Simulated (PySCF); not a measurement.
# How long does ωB97X-D take for C13H25Cl3?

C13H25Cl3 (SMILES CCC(C)(Cl)CC(Cl)(CC)CC(C)(Cl)CC) has 41 atoms, and is taken here as neutral and with spin multiplicity 1. An NMR calculation at the ωB97X-D/6-31G* level (286 basis functions) finished in 2.5 min in PySCF, on 1 thread of an Intel Xeon 6975P-C (Granite Rapids). Every run below took under five minutes.

Neighbour distances: C–Cl 1.81 to 1.82 Å, C–C 1.52 to 1.54 Å, C–H 1.09 Å. NMR calculation, computed with PySCF 2.14.0 (with in-house routines). Settings: 6-31G* (286 functions); density fitting. ωB97X-D took 2.5 min on 1 thread of an Intel Xeon 6975P-C (Granite Rapids). Result: mean C shielding 155.5 ppm, mean H shielding 30.75 ppm, HOMO–LUMO gap 12.28 eV.

Another geometry was used too. Neighbour distances: C–Cl 1.80 to 1.81 Å, C–C 1.52 to 1.54 Å, C–H 1.09 to 1.10 Å. Single point, computed with PySCF 2.14.0 (with in-house routines). Settings: 6-31G* (286 functions); density fitting. revPBE took 95 s on 1 thread of an Intel Xeon 6975P-C (Granite Rapids). Result: energy −1890.53850 hartree, HOMO–LUMO gap 6.19 eV, dipole 1.80 D.

Each time is the wall time of a single run on a shared host, where other jobs can slow it. The results hold for the settings shown, and need not be converged.
